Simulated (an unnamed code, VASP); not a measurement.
# Timings for Mg3SnTe4: r²SCAN

The system is a crystal of composition Mg3SnTe4. A relaxation of cell and atoms at the r²SCAN+rVV10 level (8 atoms, 4×4×6 k mesh) took 65 min in VASP, with 1 MPI rank on an Intel Xeon.

Starting cell: 8 atoms, space group Cmmm, edges of 7.364, 7.364 and 4.265 Å, angles of 90°, 90° and 109.3°, 27.29 Å³ per atom. Relaxation of cell and atoms, run with VASP 6.6.1. Settings: plane waves to 660 eV with PAW (Mg, Sn_d, Te); a 4×4×6 k mesh; no spin polarisation. r²SCAN+rVV10 took 65 min with 1 MPI rank on an Intel Xeon. Result: relaxed volume 27.69 Å³/atom, gap 0.12 eV.

The time of r²SCAN+rVV10 includes a first relaxation with PBE, which took 11 min.

Starting cell: 8 atoms, space group P1, edges of 7.408, 7.236 and 4.309 Å, angles of 90.9°, 90.3° and 109.5°, 27.22 Å³ per atom. Relaxation of cell and atoms, computed with the unnamed code. Further output: fields on a grid. Settings: plane waves to 420 eV with PAW; a 4×4×4 k mesh; no spin polarisation; PBEsol. Result: relaxed volume 27.26 Å³/atom, no gap.

Each step of the r²SCAN+rVV10 run was launched with `mpirun -np 1 vasp_std > vasp.out`.

Each time is the wall time of a single run on a shared host, where other jobs can slow it. Gaps are read on the k mesh, which can miss the band edges. The results hold for the settings shown, and need not be converged.
